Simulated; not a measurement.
# How long does CCSD(T) take for C2FOS?

C2FOS (SMILES O=C=C(F)[S-]) has 5 atoms, and is taken here with a charge of −1 and with spin multiplicity 1. A run at the CCSD(T)/def2-SVPD level (113 basis functions) took 12 s, on 2 threads of an Intel Xeon at 2.7 GHz. Every run below took under a minute.

Neighbour distances: C–S 1.73 Å, C–F 1.45 Å, C–O 1.21 Å, C–C 1.33 Å. Single points, computed with an electronic-structure code. Each one ran with 2 threads of an Intel Xeon at 2.7 GHz.

| Method | Basis | Energy (hartree) | Correlation energy (hartree) | HOMO–LUMO gap (eV) | Wall time | Notes |
| --- | --- | --- | --- | --- | --- | --- |
| PBE0 | def2-TZVPD (200 functions) | −649.18553 | – | 3.20 | 4.5 s | also forces |
| MP2 | def2-TZVPPD (205 functions) | −648.61453 | −0.96838 | – | 7.8 s | 9 frozen orbitals |
| CCSD(T) | def2-SVPD (113 functions) | −648.06662 | −0.84224 | – | 12 s | 9 frozen orbitals |

No ratio to PBE0/def2-TZVPD is drawn for MP2/def2-TZVPPD or CCSD(T)/def2-SVPD, since the runs differ in settings.

Another geometry was used too. Neighbour distances: C–S 1.73 Å, C–F 1.39 Å, C–O 1.20 Å, C–C 1.29 Å. Single point, computed with an electronic-structure code. Settings: def2-SVPD (113 functions); no search from other starts. r²SCAN-D4 took 1.5 s on 2 threads of an Intel Xeon at 2.7 GHz. Result: energy −649.02904 hartree.

The CCSD(T)/def2-SVPD run was launched with `dft run input.yaml --threads 2 --pin off --max-ram 4350MiB --events-out events.jsonl --progress --plain --runs-dir runs`.

Times are wall-clock times, each measured once on a host shared with other jobs, which makes it rough. The program was a development build of December 2026, and later builds may differ in speed. Unless noted, its times include a search for a lower state from other starts. Results belong to these settings; their convergence is not shown here.
